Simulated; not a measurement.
How long does PBE0 take for C8H18N2O4Zr?

C8H18N2O4Zr has 33 atoms, and is taken here as neutral and with spin multiplicity 3, which need not be its ground state. A run at the PBE0-D4/def2-TZVP level (582 basis functions) took 13 s, on one NVIDIA H100 GPU and 2 threads of an AMD EPYC 7R13 (Zen 3).

Neighbour distances include: Zr–O 2.22 to 2.33 Å, Zr–N 2.03 to 2.05 Å, Zr–C 2.63 to 3.03 Å, C–O 1.27 to 1.30 Å. Single points, computed with an electronic-structure code. Settings: def2-TZVP (582 functions); unrestricted; no search from other starts; density fitting; core potential. Each run used one NVIDIA H100 GPU and 2 threads of an AMD EPYC 7R13 (Zen 3).

Method     Energy (hartree)  Wall time  Notes
PBE-D4     −772.73114        4.8 s      started from an earlier run
r²SCAN-D4  −773.19402        7.5 s      started from an earlier run
PBE0-D4    −772.72199        13 s

No ratio to PBE-D4 is drawn for r²SCAN-D4 or PBE0-D4, because of different settings or a start from an earlier run.

The PBE0-D4 run was launched with:
    dft run in.yaml --threads 2 --pin off --events-out ev --progress --plain --max-ram 22528MiB --backend cuda --devices 0, --max-vram 18GiB

Each time is the wall time of a single run on a shared host, where other jobs can slow it. Other jobs may have used the GPU too. The times of the program are those of a development build of December 2026. The results hold for the settings shown, and need not be converged.
